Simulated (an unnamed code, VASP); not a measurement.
V22 at 2 levels of theory: results, times and hardware

The system is an interface cell of composition V22. A relaxation of the atoms and part of the cell at the r²SCAN+rVV10 level (22 atoms, 9×4×4 k mesh) finished in 2.2 min in the unnamed code, on one NVIDIA H100 GPU and 2 threads of an AMD EPYC 7R13 (Zen 3).

Starting cell: 22 atoms, edges of 2.977, 6.657 and 16.460 Å, angles of 90°. Relaxation of the atoms and part of the cell, run with the unnamed code. Settings: plane waves to 500 eV with PAW (an earlier set); a 9×4×4 k mesh; no spin polarisation. r²SCAN+rVV10 took 2.2 min on one NVIDIA H100 GPU and 2 threads of an AMD EPYC 7R13 (Zen 3). Result: no gap.

Another structure of this composition: 22 atoms, edges of 2.997, 6.702 and 14.891 Å, angles of 90°. Single point with forces and stress, computed with VASP 6.6.1. Settings: plane waves to 400 eV with PAW (V_sv); a 12×6×4 k mesh; no spin polarisation; PBE-D3(BJ) with 1 MPI rank on an Intel Xeon (Emerald Rapids). Result: no gap, largest force 0.087 eV/Å.

Times are wall-clock times, each measured once on a host shared with other jobs, which makes it rough. Other jobs may have used the GPU too. The unnamed code was a development build of December 2026, and later builds may differ in speed. Results belong to these settings; their convergence is not shown here.
